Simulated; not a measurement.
# What r²SCAN and CCSD(T) cost for C6H5ClS

C6H5ClS (SMILES Sc1cccc(Cl)c1) has 13 atoms, and is taken here as neutral and with spin multiplicity 1. A run at the CCSD(T)/def2-SVP level (145 basis functions) took 22 s, on 4 threads of an Arm Neoverse V2.

Neighbour distances include: C–Cl 1.73 Å, C–S 1.76 Å, C–C 1.39 to 1.40 Å, S–H 1.35 Å. Single points, run with an electronic-structure code. Each one ran with 4 threads of an Arm Neoverse V2.
- MP2 (def2-TZVPP, 340 functions; 16 frozen orbitals): 8.7 s; energy −1088.55876 hartree, correlation energy −1.30808 hartree
- CCSD(T) (def2-SVP, 145 functions; 16 frozen orbitals): 22 s; energy −1087.84561 hartree, correlation energy −1.14333 hartree

No cost ratio is given, since the runs differ in settings.

Another geometry was used too. Neighbour distances include: C–Cl 1.73 Å, C–S 1.77 Å, C–C 1.38 to 1.39 Å, S–H 1.33 Å. Single point, run with an electronic-structure code. Settings: def2-SVP (145 functions); no search from other starts. r²SCAN-D4 took 1.8 s on 4 threads of an Arm Neoverse V2. Result: energy −1089.41431 hartree.

The CCSD(T)/def2-SVP run was launched with `dft run input.yaml --threads 4 --pin off --max-ram 7830MiB --events-out events.jsonl --progress --plain --runs-dir runs`.

Times are wall-clock times, each measured once on a host shared with other jobs, which makes it rough. The program was a development build of December 2026, and later builds may differ in speed. Unless noted, its times include a search for a lower state from other starts. The results hold for the settings shown, and need not be converged.
